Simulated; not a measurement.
# The cost of calculations on AlSiH4F

AlSiH4F (SMILES [F][AlH][SiH3]) has 7 atoms, and is taken here as neutral and with spin multiplicity 1. A run at the CCSD(T)/def2-TZVP level (129 basis functions) needed 3.9 s, on 2 threads of an Intel Xeon 6975P-C (Granite Rapids). Every run below took under ten seconds.

Neighbour distances: Al–Si 2.45 Å, Al–F 1.65 Å, Si–H 1.49 Å, Al–H 1.58 Å. Single points, computed with an electronic-structure code. Hardware for each run: 2 threads of an Intel Xeon 6975P-C (Granite Rapids).
- PBE0 (def2-TZVPD, 162 functions; also forces): 1.7 s; energy −633.95216 hartree, HOMO–LUMO gap 6.03 eV, dipole 1.40 D
- CCSD(T) (def2-TZVP, 129 functions; 11 frozen orbitals): 3.9 s; energy −633.24131 hartree, correlation energy −0.49607 hartree

No ratio is drawn from the two times, since the runs differ in settings.

Another geometry was used too. Neighbour distances: Al–Si 2.41 Å, Al–F 1.65 Å, Si–H 1.48 Å, Al–H 1.55 Å. Single point, run with an electronic-structure code. Settings: def2-SVP (70 functions); no search from other starts. r²SCAN-D4 took 0.56 s on 2 threads of an Intel Xeon 6975P-C (Granite Rapids). Result: energy −633.87209 hartree, HOMO–LUMO gap 4.85 eV.

The CCSD(T)/def2-TZVP run was launched with `dft run input.yaml --threads 2 --pin off --max-ram 4350MiB --events-out events.jsonl --progress --plain --runs-dir runs`.

Times are wall-clock times, each measured once on a host shared with other jobs, which makes it rough. The times of the program are those of a development build of December 2026. Unless noted, its times include a search for a lower state from other starts. The results hold for the settings shown, and need not be converged.
